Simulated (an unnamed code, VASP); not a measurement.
# What PBE and r²SCAN cost for Mn2O

The system is a crystal of composition Mn2O. A run at the r²SCAN+U level (3 atoms, 6×6×4 k mesh) needed 1.8 min in VASP, with 1 MPI rank on an AMD EPYC 7R13 (Zen 3).

Starting cell: 3 atoms, space group P-3m1, edges of 3.035, 3.035 and 4.528 Å, angles of 90°, 90° and 120°, 12.04 Å³ per atom. Relaxation of cell and atoms, run with the unnamed code. Further output: populations. Settings: plane waves to 420 eV with PAW; a 12×12×8 k mesh; spin-polarised; PBE. Result: relaxed volume 12.05 Å³/atom, gap 0.22 eV.

Another cell: 3 atoms, space group P-3m1, edges of 2.750, 2.750 and 4.529 Å, angles of 90°, 90° and 120°, 9.89 Å³ per atom. Single point with forces, stress and populations, computed with VASP 6.6.1. Settings: plane waves to 520 eV with PAW (Mn_pv, O); a 6×6×4 k mesh; spin-polarised. r²SCAN+U (U = 3.9 eV on Mn) took 1.8 min with 1 MPI rank on an AMD EPYC 7R13 (Zen 3). Result: no gap, pressure 69.3 GPa, largest force 1.249 eV/Å, net moment 8.65 μB.

The forces show that the atoms are well away from equilibrium. The time of r²SCAN+U includes a first step with PBE, which took 27 s. A busy host probably lengthened the run of r²SCAN+U.

Each step of the r²SCAN+U run was launched with `mpirun -np 1 vasp_std > vasp.out`.

Each time is the wall time of a single run on a shared host, where other jobs can slow it. Gaps are read on the k mesh, which can miss the band edges. The results hold for the settings shown, and need not be converged.
